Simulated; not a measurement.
# What LDA and CCSD(T) cost for C2H8BGaOSi

C2H8BGaOSi (SMILES BC=CO[SiH2][GaH2]) has 14 atoms, and is taken here as neutral and with spin multiplicity 1. A run at the CCSD(T)/def2-TZVPP level (326 basis functions) needed 12 s, on one NVIDIA H100 GPU and 2 threads of an AMD EPYC 7R13 (Zen 3). Every run below took under a minute.

Neighbour distances include: Ga–Si 2.42 Å, Si–O 1.68 Å, C–O 1.33 Å, C–C 1.35 Å. Single points, run with an electronic-structure code. Each run used one NVIDIA H100 GPU and 2 threads of an AMD EPYC 7R13 (Zen 3).

| Method | Basis | Energy (hartree) | Correlation energy (hartree) | HOMO–LUMO gap (eV) | Dipole (D) | Wall time | Notes |
| --- | --- | --- | --- | --- | --- | --- | --- |
| LDA | def2-TZVPP (326 functions) | −2389.71349 | – | 2.84 | – | 2.6 s |  |
| revPBE-D4 | def2-TZVPP (326 functions) | −2395.27109 | – | 2.96 | – | 2.7 s |  |
| B97M-V | def2-TZVPP (326 functions) | −2395.05038 | – | 3.15 | – | 4.4 s |  |
| r²SCAN-D4 | def2-TZVPP (326 functions) | −2395.35685 | – | 3.31 | 3.31 | 3.2 s | also forces |
| HSE06-D4 | def2-TZVPP (326 functions) | −2394.89325 | – | 3.99 | – | 3.7 s |  |
| PBE0-D4 | def2-TZVPP (326 functions) | −2394.91144 | – | 4.75 | – | 3.4 s |  |
| r²SCANh-D4 | def2-TZVPP (326 functions) | −2395.33592 | – | 3.99 | – | 3.2 s |  |
| PBE-QIDH | def2-TZVPP (326 functions) | −2394.44980 | – | – | – | 3.7 s | 18 frozen orbitals |
| MP2 | def2-QZVPP (627 functions) | −2393.54910 | −1.30380 | – | – | 8.0 s | 18 frozen orbitals |
| RPA@PBE | def2-TZVPP (326 functions) | −2393.78239 | −1.68763 | – | – | 6.0 s | 18 frozen orbitals |
| CCSD(T) | def2-TZVPP (326 functions) | −2393.28397 | −1.09674 | – | – | 12 s | 18 frozen orbitals |

No ratio to LDA/def2-TZVPP is drawn for the higher levels, because of different settings or a GPU on a shared host.

The CCSD(T)/def2-TZVPP run was launched with `dft run in.yaml --threads 2 --pin off --events-out ev --progress --plain --max-ram 22528MiB --backend cuda --devices 0, --max-vram 18GiB`.

Each time is the wall time of a single run on a host shared with other jobs, which makes it rough. Other jobs may have used the GPU too. The times of the program are those of a development build of December 2026. Unless noted, its times include a search for a lower state from other starts. Results belong to these settings; their convergence is not shown here.
